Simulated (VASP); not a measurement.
# How long does r²SCAN take for Li2VSiO5?

The system is a crystal of composition Li2VSiO5. A run at the r²SCAN level (18 atoms, 3×3×5 k mesh) finished in 13 min in VASP, with 4 MPI ranks on an Intel Xeon Platinum 8259CL (Cascade Lake).

Cell: 18 atoms, space group P4/nmm, edges of 6.425, 6.425 and 4.540 Å, angles of 90°, 10.41 Å³ per atom. Single points with forces, stress, populations and field gradients, computed with VASP 6.6.1. Settings: a 3×3×5 k mesh; spin-polarised.

| Method | Basis | Gap (eV) | Pressure (GPa) | Largest force (eV/Å) | Net moment (μB) | Wall time | Hardware | Notes |
| --- | --- | --- | --- | --- | --- | --- | --- | --- |
| PBE+U | PAW (Li_sv, O, Si, V_sv), 650 eV | 2.03 | −1.6 | 0.581 | 0.00 | 7.3 min | 1 MPI rank, Intel Xeon Platinum 8488C (Sapphire Rapids) | U = 2.1 eV on V |
| r²SCAN | PAW (Li_sv, O, Si, V_sv), 720 eV | 1.43 | −7.4 | 1.317 | 2.00 | 13 min | 4 MPI ranks, Intel Xeon Platinum 8259CL (Cascade Lake) |  |

No cost ratio is given, since the runs differ in hardware and settings. The forces show that the atoms are well away from equilibrium. The time of r²SCAN includes a first step with PBE, which took 3.9 min.

Each step of the r²SCAN run was launched with `mpirun -np 4 vasp_std > vasp.out`.

Each time is the wall time of a single run on a host shared with other jobs, which makes it rough. Gaps are read on the k mesh, which can miss the band edges. The results hold for the settings shown, and need not be converged.
